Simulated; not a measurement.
# Timings for CHO: HF and r²SCAN

CHO (SMILES [C-2]=O.[H+]) has 3 atoms, and is taken here with a charge of −1 and with spin multiplicity 1. A run at the r²SCAN-D4/def2-SVPD level (51 basis functions) finished in 0.50 s, on 1 thread of an Intel Xeon Platinum 8375C (Ice Lake). Every run below took under ten seconds.

Neighbour distances: C–O 1.21 Å. No bond of normal length joins CO and H, which come within 1.59 Å. Single points, computed with an electronic-structure code. Hardware for each run: 1 thread of an Intel Xeon Platinum 8375C (Ice Lake).

| Method | Basis | Energy (hartree) | Wall time | Notes |
| --- | --- | --- | --- | --- |
| r²SCAN-D4 | def2-SVPD (51 functions) | −113.70427 | 0.50 s | no search from other starts |
| HF | STO-3G (11 functions) | −111.49632 | 0.06 s |  |

No ratio is drawn from the two times, since the runs differ in settings.

The r²SCAN-D4/def2-SVPD run was launched with `dft run input.yaml --threads 1 --pin off --max-ram 2610MiB --events-out events.jsonl --progress --plain --runs-dir runs`.

Each time is the wall time of a single run on a shared host, where other jobs can slow it. The program was a development build of December 2026, and later builds may differ in speed. Unless noted, its times include a search for a lower state from other starts. Results belong to these settings; their convergence is not shown here.
